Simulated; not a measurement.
# Timings for In2Te2O: PBE and r²SCAN

The system is a crystal of composition In2Te2O. A run at the r²SCAN level (5 atoms, 8×8×8 k mesh) took 3.1 min, on 1 thread of an Intel Xeon at 2.5 GHz (Skylake/Cascade Lake). Every run below took under ten minutes.

Cell: 5 atoms, space group Imm2, edges of 7.257 Å, angles of 144.1°, 62.7° and 130.5°, 33.76 Å³ per atom. Single points with forces and stress, computed with an electronic-structure code. Settings: an 8×8×8 k mesh; no spin polarisation. Each run used 1 thread of an Intel Xeon at 2.5 GHz (Skylake/Cascade Lake).

| Method | Basis | Gap (eV) | Pressure (GPa) | Largest force (eV/Å) | Wall time | Notes |
| --- | --- | --- | --- | --- | --- | --- |
| PBE | PAW, 420 eV | 1.14 | 0.0 | 0.006 | 6.7 min | also DOS, populations and fields on a grid |
| r²SCAN | PAW, 500 eV | 1.49 | −1.5 | 0.377 | 3.1 min |  |

No ratio is drawn from the two times, since the runs differ in settings.

The r²SCAN run was launched with `dft run input.yaml --threads 1 --pin off --max-ram 2560MiB --backend cpu --events-out ev --progress --plain --runs-dir out`.

Each time is the wall time of a single run on a host shared with other jobs, which makes it rough. The program was a development build of December 2026, and later builds may differ in speed. Gaps are read on the k mesh, which can miss the band edges. Results belong to these settings; their convergence is not shown here.
